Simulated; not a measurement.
What HF and r²SCAN cost for CH7BOSn

CH7BOSn has 11 atoms, and is taken here as neutral and with spin multiplicity 1. A run at the r²SCAN-D4/def2-SVP level (103 basis functions) took 3.9 s, on 2 threads of an Intel Xeon at 2.5 GHz (Skylake/Cascade Lake). Every run below took under ten seconds.

Neighbour distances include: Sn–O 2.04 Å, B–C 1.57 Å, Sn–H 1.96 Å, O–H 0.96 Å. No bond of normal length joins CH5B and SnH2O, which come within 2.97 Å. Single points, run with an electronic-structure code. Hardware for each run: 2 threads of an Intel Xeon at 2.5 GHz (Skylake/Cascade Lake).

Method     Basis                     Energy (hartree)  Wall time  Notes
r²SCAN-D4  def2-SVP (103 functions)  −356.53464        3.9 s      no search from other starts; core potential
HF         STO-3G (49 functions)     −6102.89527       1.6 s

No ratio is drawn from the two times, since the runs differ in settings.

The r²SCAN-D4/def2-SVP run was launched with:
    dft run input.yaml --threads 2 --pin off --max-ram 4350MiB --events-out events.jsonl --progress --plain --runs-dir runs

Times are wall-clock times, each measured once on a shared host, where other jobs can slow it. The program was a development build of December 2026, and later builds may differ in speed. Unless noted, its times include a search for a lower state from other starts. The results hold for the settings shown, and need not be converged.
